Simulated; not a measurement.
# The cost of calculations on FeCoAl2

The system is a crystal of composition FeCoAl2. A relaxation of cell and atoms at the r²SCAN level (4 atoms, 14×14×14 k mesh) needed 73 s, on 1 thread of an Arm Neoverse V1. Every run below took under five minutes.

Starting cell: 4 atoms, space group Fm-3m, edges of 4.043 Å, angles of 60°, 11.68 Å³ per atom. Relaxation of cell and atoms, run with an electronic-structure code. Settings: plane waves to 500 eV with PAW; a 14×14×14 k mesh; no spin polarisation. r²SCAN took 73 s on 1 thread of an Arm Neoverse V1. Result: relaxed volume 11.35 Å³/atom, no gap.

Starting cell: 4 atoms, space group Fm-3m, edges of 4.001 Å, angles of 60°, 11.32 Å³ per atom. Relaxation of cell and atoms, computed with an electronic-structure code. Settings: plane waves to 420 eV with PAW; a 6×6×6 k mesh; no spin polarisation. PBE took 4.1 s on 1 thread of an Intel Xeon 6975P-C (Granite Rapids). Result: relaxed volume 11.68 Å³/atom, no gap.

The r²SCAN run was launched with `dft run input.yaml --threads 1 --pin off --max-ram 2560MiB --backend cpu --events-out ev --progress --plain --runs-dir out`.

Times are wall-clock times, each measured once on a shared host, where other jobs can slow it. The times of the program are those of a development build of December 2026. The results hold for the settings shown, and need not be converged.
